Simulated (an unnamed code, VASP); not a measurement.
What PBE and HSE06 cost for YHg2

The system is a crystal of composition YHg2. A run at the HSE06 level (3 atoms, 4×4×4 k mesh) finished in 32 min in VASP, with 1 MPI rank on an Intel Xeon Platinum 8375C (Ice Lake).

Starting cell: 3 atoms, space group P6/mmm, edges of 4.771, 4.771 and 3.536 Å, angles of 90°, 90° and 120°, 23.23 Å³ per atom. Relaxations of cell and atoms, computed with the unnamed code. Settings: a 12×12×12 k mesh; no spin polarisation.

Method  Basis        Relaxed volume (Å³/atom)  Gap (eV)
PBE     PAW, 420 eV  24.42                     none
r²SCAN  PAW, 500 eV  23.91                     none

The cell is the same as at the start above. Single points with forces and stress, run with VASP 6.6.1. Settings: no spin polarisation.

Method  Basis                   k mesh  Gap (eV)  Pressure (GPa)  Wall time  Hardware
PBE     PAW (Hg, Y_sv), 520 eV  6×6×6   none      5.4             22 s       1 MPI rank, Intel Xeon 6975P-C (Granite Rapids)
HSE06   PAW (Hg, Y_sv), 400 eV  4×4×4   none      3.3             32 min     1 MPI rank, Intel Xeon Platinum 8375C (Ice Lake)

No ratio is drawn from the two times, since the runs differ in hardware and settings. The time of HSE06 includes a first step with PBE, which took 13 s.

Each step of the HSE06 run was launched with:
    mpirun -np 1 vasp_std > vasp.out

Times are wall-clock times, each measured once on a host shared with other jobs, which makes it rough. Results belong to these settings; their convergence is not shown here.
